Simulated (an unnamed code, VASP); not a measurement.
# LaRuSi at 2 levels of theory: results, times and hardware

The system is a periodic cell of composition LaRuSi. A run at the r²SCAN level (24 atoms, 3×3×3 k mesh) took 91 min in VASP, with 1 MPI rank on an AMD EPYC (Zen 5).

Cell: 24 atoms, space group P4/nmm, edges of 8.507, 8.507 and 9.364 Å, angles of 117°, 117° and 90°, 21.64 Å³ per atom. Single point with forces, stress and fields on a grid, computed with the unnamed code. Settings: plane waves to 420 eV with PAW; a 3×3×3 k mesh; no spin polarisation; PBE. Result: no gap, pressure 0.1 GPa, largest force 0.036 eV/Å.

Another cell: 24 atoms, space group P4/nmm, edges of 8.490, 8.490 and 9.369 Å, angles of 116.9°, 116.9° and 90°, 21.60 Å³ per atom. Single point with forces, stress and fields on a grid, run with VASP 6.6.1. Settings: plane waves to 550 eV with PAW (La, Ru_pv, Si); a 3×3×3 k mesh; no spin polarisation. r²SCAN took 91 min with 1 MPI rank on an AMD EPYC (Zen 5). Result: no gap, pressure 0.2 GPa, largest force 0.073 eV/Å.

The time of r²SCAN includes a first step with PBE, which took 24 min.

Each step of the r²SCAN run was launched with `mpirun -np 1 vasp_std > vasp.out`.

Each time is the wall time of a single run on a shared host, where other jobs can slow it. The unnamed code was a development build of December 2026. The results hold for the settings shown, and need not be converged.
